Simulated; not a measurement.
# Timings for W3P3: PBE, MP2 and more

W3P3 has 6 atoms, and is taken here as neutral and with spin multiplicity 4, which need not be its ground state. A run at the MP2/def2-TZVP level (231 basis functions) needed 13 s, on 4 threads of an Arm Neoverse V2, building on an earlier run.

Neighbour distances: W–W 2.37 to 2.76 Å, W–P 2.32 to 2.49 Å. Single points, computed with an electronic-structure code. Settings: def2-TZVP (231 functions); unrestricted; no search from other starts; core potential; started from an earlier run. Each run used 4 threads of an Arm Neoverse V2.

| Method | Energy (hartree) | Correlation energy (hartree) | Wall time | Notes |
| --- | --- | --- | --- | --- |
| PBE-D4 | −1225.12628 | – | 11 s |  |
| B97M-V | −1225.13327 | – | 38 s |  |
| r²SCAN-D4 | −1225.45649 | – | 31 s |  |
| LC-ωPBE | −1225.00824 | – | 37 s |  |
| PBE0-D4 | −1225.00151 | – | 40 s |  |
| MP2 | −1222.92082 | −1.57963 | 13 s | 15 frozen orbitals |

No ratio to PBE-D4 is drawn for the higher levels, because of a start from an earlier run. ⟨S²⟩ of the unrestricted determinant reaches 6.39, against 3.75 for a pure spin state.

The MP2 run was launched with `dft run in.yaml --threads 4 --pin off --events-out ev --progress --plain --max-ram 4787MiB`.

Times are wall-clock times, each measured once on a shared host, where other jobs can slow it. The program was a development build of December 2026, and later builds may differ in speed. The results hold for the settings shown, and need not be converged.
